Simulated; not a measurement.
# C2H9BSSi: results and run times by method

C2H9BSSi (SMILES BC[SiH](C)S) has 14 atoms, and is taken here as neutral and with spin multiplicity 3, which need not be its ground state. A run at the PBE0/def2-SVPD level (183 basis functions) needed 33 s, on 2 threads of an Intel Xeon 6975P-C (Granite Rapids). Every run below took under a minute.

Neighbour distances include: Si–S 2.17 Å, Si–C 1.88 to 1.91 Å, B–C 1.54 Å, S–H 1.35 Å. Single point, run with an electronic-structure code. Settings: def2-SVPD (183 functions); unrestricted. PBE0 took 33 s on 2 threads of an Intel Xeon 6975P-C (Granite Rapids). Result: energy −793.33518 hartree.

Another geometry was used too. Neighbour distances include: Si–S 2.17 Å, Si–C 1.90 to 1.92 Å, B–C 1.55 Å, S–H 1.32 Å. Single point, computed with an electronic-structure code. Settings: def2-SVP (123 functions); unrestricted; no search from other starts. r²SCAN-D4 took 5.4 s on 2 threads of an Intel Xeon 6975P-C (Granite Rapids). Result: energy −793.60923 hartree.

The PBE0/def2-SVPD run was launched with `dft run input.yaml --threads 2 --pin off --max-ram 5220MiB --events-out events.jsonl --progress --plain --runs-dir runs`.

Times are wall-clock times, each measured once on a host shared with other jobs, which makes it rough. The program was a development build of December 2026, and later builds may differ in speed. Unless noted, its times include a search for a lower state from other starts. Results belong to these settings; their convergence is not shown here.
